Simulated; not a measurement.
# SiPNH2O: results and run times by method

SiPNH2O (SMILES N1[SiH]2OP12) has 6 atoms, and is taken here as neutral and with spin multiplicity 1. A run at the CCSD(T)/def2-TZVP level (148 basis functions) took 82 s, on 1 thread of an AMD EPYC (Zen 3). Every run below took under five minutes.

Neighbour distances include: Si–P 2.60 Å, P–O 1.59 Å, P–N 1.63 Å, Si–O 1.85 Å. Single points, computed with an electronic-structure code. Hardware for each run: 1 thread of an AMD EPYC (Zen 3).

| Method | Basis | Energy (hartree) | Correlation energy (hartree) | HOMO–LUMO gap (eV) | Dipole (D) | Wall time | Notes |
| --- | --- | --- | --- | --- | --- | --- | --- |
| PBE0 | def2-TZVPD (181 functions) | −761.72916 | – | 3.35 | 3.15 | 17 s | also forces |
| CCSD(T) | def2-TZVP (148 functions) | −760.97672 | −0.74241 | – | – | 82 s | 12 frozen orbitals |

No ratio is drawn from the two times, since the runs differ in settings.

Another geometry was used too. Neighbour distances include: Si–P 2.53 Å, P–O 1.56 Å, P–N 1.63 Å, Si–O 1.79 Å. Single point, computed with an electronic-structure code. Settings: def2-SVP (74 functions); no search from other starts. r²SCAN-D4 took 3.6 s on 1 thread of an AMD EPYC (Zen 3). Result: energy −761.61197 hartree.

The CCSD(T)/def2-TZVP run was launched with `dft run input.yaml --threads 1 --pin off --max-ram 2610MiB --events-out events.jsonl --progress --plain --runs-dir runs`.

Each time is the wall time of a single run on a host shared with other jobs, which makes it rough. The times of the program are those of a development build of December 2026. Unless noted, its times include a search for a lower state from other starts. The results hold for the settings shown, and need not be converged.
